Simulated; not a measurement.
What HF and r²SCAN cost for CH2BLiMg

CH2BLiMg has 6 atoms, and is taken here as neutral and with spin multiplicity 1. A run at the r²SCAN-D4/def2-SVP level (65 basis functions) finished in 3.9 s, on 1 thread of an Intel Xeon at 2.5 GHz (Skylake/Cascade Lake). Every run below took under ten seconds.

Neighbour distances include: Mg–C 2.16 Å, B–C 1.39 Å, Li–C 2.29 Å, Li–B 2.02 Å. Single points, computed with an electronic-structure code. Each one ran with 1 thread of an Intel Xeon at 2.5 GHz (Skylake/Cascade Lake).

Method     Basis                    Energy (hartree)  Wall time  Notes
r²SCAN-D4  def2-SVP (65 functions)  −271.46362        3.9 s      no search from other starts
HF         STO-3G (26 functions)    −267.19469        0.80 s

No ratio is drawn from the two times, since the runs differ in settings.

The r²SCAN-D4/def2-SVP run was launched with:
    dft run input.yaml --threads 1 --pin off --max-ram 2610MiB --events-out events.jsonl --progress --plain --runs-dir runs

Times are wall-clock times, each measured once on a host shared with other jobs, which makes it rough. The program was a development build of December 2026, and later builds may differ in speed. Unless noted, its times include a search for a lower state from other starts. Results belong to these settings; their convergence is not shown here.
